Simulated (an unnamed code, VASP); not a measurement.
# The cost of calculations on ScAgSn

The system is a crystal of composition ScAgSn. A run at the HSE06 level (9 atoms, 2×2×3 k mesh) took 10 min in VASP, with 4 MPI ranks on an Intel Xeon Platinum 8259CL (Cascade Lake).

Cell: 9 atoms, space group P-62m, edges of 7.093, 7.093 and 4.346 Å, angles of 90°, 90° and 60°, 21.04 Å³ per atom. Single point with forces and stress, run with VASP 6.6.1. Settings: plane waves to 400 eV with PAW (Ag, Sc_sv, Sn_d); a 2×2×3 k mesh; no spin polarisation. HSE06 (PRECFOCK = Fast) took 10 min with 4 MPI ranks on an Intel Xeon Platinum 8259CL (Cascade Lake). Result: no gap, pressure 1.1 GPa, largest force 0.176 eV/Å.

The time of HSE06 includes a first step with PBE, which took 22 s.

Starting cell: 9 atoms, space group P-62m, edges of 7.198, 7.198 and 4.388 Å, angles of 90°, 90° and 120°, 21.88 Å³ per atom. Relaxation of cell and atoms, computed with the unnamed code. Settings: plane waves to 420 eV with PAW; a 6×6×8 k mesh; no spin polarisation; PBE. Result: relaxed volume 21.68 Å³/atom, no gap.

Each step of the HSE06 run was launched with `mpirun -np 4 vasp_std > vasp.out`.

Times are wall-clock times, each measured once on a shared host, where other jobs can slow it. The unnamed code was a development build of December 2026. The 2×2×3 mesh is coarse, and a denser one would cost more. Results belong to these settings; their convergence is not shown here.
